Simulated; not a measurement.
# What PBE and PBE0 cost for B2H6S2

B2H6S2 has 10 atoms, and is taken here as neutral and with spin multiplicity 3, which need not be its ground state. A run at the PBE0-D4/def2-TZVP level (172 basis functions) needed 12 s, on 4 threads of an Arm Neoverse V2.

Neighbour distances: B–S 1.98 Å, S–H 1.37 Å, B–H 1.22 Å. Single points, computed with an electronic-structure code. Settings: def2-TZVP (172 functions); unrestricted; no search from other starts. Each run used 4 threads of an Arm Neoverse V2.
- PBE-D4 (started from an earlier run): 9.5 s; energy −849.13189 hartree
- r²SCAN-D4 (started from an earlier run): 13 s; energy −849.46458 hartree
- PBE0-D4: 12 s; energy −849.19901 hartree

No ratio to PBE-D4 is drawn for r²SCAN-D4 or PBE0-D4, because of different settings or a start from an earlier run.

The PBE0-D4 run was launched with `dft run in.yaml --threads 4 --pin off --events-out ev --progress --plain --max-ram 3916MiB`.

Times are wall-clock times, each measured once on a host shared with other jobs, which makes it rough. The times of the program are those of a development build of December 2026. Results belong to these settings; their convergence is not shown here.
